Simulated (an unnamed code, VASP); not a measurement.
# Timings for ZnIn15P15: PBE, r²SCANh and more

The system is a supercell of composition ZnIn15P15. A run at the r²SCANh level (31 atoms, 1×1×1 k mesh) took 7.1 min in VASP, on one NVIDIA H100 GPU and 1 MPI rank on an AMD EPYC 7R13 (Zen 3).

Cell: 31 atoms, edges of 10.233 Å, angles of 109.5°, 26.61 Å³ per atom. Single points with forces and stress, run with VASP 6.6.1. Settings: a 1×1×1 k mesh; no spin polarisation.
- PBE (plane waves to 400 eV with PAW (In_d, P, Zn)): 2.4 min with 1 MPI rank on an AMD EPYC (Zen 5); gap 1.29 eV, pressure −0.1 GPa, largest force 0.020 eV/Å
- r²SCANh (plane waves to 440 eV with PAW (In_d, P, Zn); PRECFOCK = Fast; also fields on a grid): 7.1 min on one NVIDIA H100 GPU and 1 MPI rank on an AMD EPYC 7R13 (Zen 3); gap 2.27 eV, pressure −2.4 GPa, largest force 0.142 eV/Å

No cost ratio is given, since the runs differ in hardware and settings. The time of r²SCANh includes a first step with PBE, which took 46 s. A busy host probably lengthened the run of r²SCANh.

Cell: 31 atoms, edges of 10.233 Å, angles of 109.5°, 26.61 Å³ per atom. Its atoms' positions may differ from those above. Single points with forces, computed with the unnamed code. Settings: no spin polarisation. Each one ran with one NVIDIA H100 GPU and 2 threads of an AMD EPYC 7R13 (Zen 3).
- PBE (plane waves to 420 eV with PAW (an earlier set); 2×2×2 shifted mesh): gap 1.16 eV, largest force 0.072 eV/Å
- r²SCAN (plane waves to 500 eV with PAW (an earlier set); 1×1×1 shifted mesh): gap 1.80 eV, largest force 0.105 eV/Å

Each step of the r²SCANh run was launched with `mpirun -np 1 vasp_gam > vasp.out`.

Each time is the wall time of a single run on a shared host, where other jobs can slow it. Other jobs may have used the GPU too. The unnamed code was a development build of December 2026. Gaps lie between the cell's highest filled and lowest empty level on the k mesh. The 1×1×1 mesh is coarse, and a denser one would cost more. Results belong to these settings; their convergence is not shown here.
